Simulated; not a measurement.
What PBE and HSE06 cost for In16GeP15H

The system is a supercell of composition In16GeP15H with a charge of +1 per cell. A run at the HSE06 level (33 atoms, 1×1×1 shifted k mesh) took 48 s, on one NVIDIA H100 GPU and 2 threads of an AMD EPYC 7R13 (Zen 3), building on an earlier run.

Cell: 33 atoms, edges of 10.233 Å, angles of 109.5°, 25.00 Å³ per atom. Single points with forces, computed with an electronic-structure code. Settings: a 1×1×1 shifted k mesh; spin-polarised; total moment held. Each run used one NVIDIA H100 GPU and 2 threads of an AMD EPYC 7R13 (Zen 3).

Method  Basis                         Gap (eV)  Largest force (eV/Å)  Net moment (μB)  Wall time  Notes
PBE     PAW (an earlier set), 550 eV  0.19      0.017                 1.00             4.5 s
r²SCAN  PAW (an earlier set), 500 eV  0.34      0.213                 1.00             10 s
HSE06   PAW (an earlier set), 420 eV  –         0.200                 –                48 s       started from an earlier run; also populations, field gradients and analysis of states

No ratio to PBE is drawn for r²SCAN or HSE06, since the runs differ in settings. At one k point in this cell, the results of HSE06 may be off.

Each time is the wall time of a single run on a host shared with other jobs, which makes it rough. Other jobs may have used the GPU too. The times of the program are those of a development build of December 2026. With spin, its times can include a search for a lower state. Gaps lie between the cell's highest filled and lowest empty level on the k mesh. The 1×1×1 mesh is coarse, and a denser one would cost more. Results belong to these settings; their convergence is not shown here.
